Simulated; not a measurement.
# CH8AlBOSi at 2 levels of theory: results, times and hardware

CH8AlBOSi (SMILES CB[SiH2][O][AlH2]) has 13 atoms, and is taken here as neutral and with spin multiplicity 1. A run at the r²SCAN-D4/def2-SVP level (118 basis functions) took 2.4 s, on 2 threads of an Intel Xeon at 2.7 GHz.

Neighbour distances include: Si–O 1.66 Å, Al–O 1.66 Å, B–Si 1.96 Å, B–C 1.57 Å. Single points, run with an electronic-structure code. Each one ran with 2 threads of an Intel Xeon at 2.7 GHz.
- r²SCAN-D4 (def2-SVP, 118 functions; no search from other starts): 2.4 s; energy −674.54642 hartree
- HF (STO-3G, 41 functions): 0.40 s; energy −664.93242 hartree

No cost ratio is given, since the runs differ in settings.

The r²SCAN-D4/def2-SVP run was launched with `dft run input.yaml --threads 2 --pin off --max-ram 4350MiB --events-out events.jsonl --progress --plain --runs-dir runs`.

Each time is the wall time of a single run on a shared host, where other jobs can slow it. The times of the program are those of a development build of December 2026. Unless noted, its times include a search for a lower state from other starts. Results belong to these settings; their convergence is not shown here.
